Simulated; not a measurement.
# Timings for CH6NNaOSi: HF and r²SCAN

CH6NNaOSi has 11 atoms, and is taken here as neutral and with spin multiplicity 1. A run at the r²SCAN-D4/def2-SVP level (105 basis functions) finished in 2.4 s, on 2 threads of an Arm Neoverse V1. Every run below took under ten seconds.

Neighbour distances include: Na–Si 3.04 Å, Si–O 1.65 Å, Si–N 1.68 Å, Si–C 1.91 Å. Single points, computed with an electronic-structure code. Each one ran with 2 threads of an Arm Neoverse V1.

| Method | Basis | Energy (hartree) | Wall time | Notes |
| --- | --- | --- | --- | --- |
| r²SCAN-D4 | def2-SVP (105 functions) | −623.13013 | 2.4 s | no search from other starts |
| HF | STO-3G (39 functions) | −613.95549 | 0.18 s |  |

No cost ratio is given, since the runs differ in settings.

The r²SCAN-D4/def2-SVP run was launched with `dft run input.yaml --threads 2 --pin off --max-ram 4350MiB --events-out events.jsonl --progress --plain --runs-dir runs`.

Times are wall-clock times, each measured once on a shared host, where other jobs can slow it. The program was a development build of December 2026, and later builds may differ in speed. Unless noted, its times include a search for a lower state from other starts. The results hold for the settings shown, and need not be converged.
